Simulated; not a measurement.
# The cost of calculations on CCuN

CCuN (SMILES N#[C][Cu]) has 3 atoms, and is taken here as neutral and with spin multiplicity 1. A geometry optimisation at the B2PLYP/def2-TZVPP level (126 basis functions) took 72 s, on 2 threads of an Intel Xeon at 2.5 GHz (Skylake/Cascade Lake).

Neighbour distances at the start: Cu–C 1.84 Å, C–N 1.16 Å. Geometry optimisations, computed with an electronic-structure code. Settings: def2-TZVPP (126 functions). Hardware for each run: 2 threads of an Intel Xeon at 2.5 GHz (Skylake/Cascade Lake).
- PBE-D4: 17 s; energy −1733.04635 hartree, dipole 6.47 D
- r²SCAN-D4: 26 s; energy −1733.32554 hartree, dipole 6.86 D
- B3LYP-D4: 18 s; energy −1733.44793 hartree, dipole 7.02 D
- B2PLYP (11 frozen orbitals): 72 s; energy −1733.05173 hartree

No ratio to PBE-D4 is drawn for r²SCAN-D4, B3LYP-D4 or B2PLYP, because of possibly different numbers of steps.

The B2PLYP run was launched with `dft run input.yaml --threads 2 --pin off --max-ram 5120MiB --backend cpu --events-out ev --progress --plain --runs-dir out`.

Each time is the wall time of a single run on a shared host, where other jobs can slow it. The program was a development build of December 2026, and later builds may differ in speed. Unless noted, its times include a search for a lower state from other starts. The results hold for the settings shown, and need not be converged.
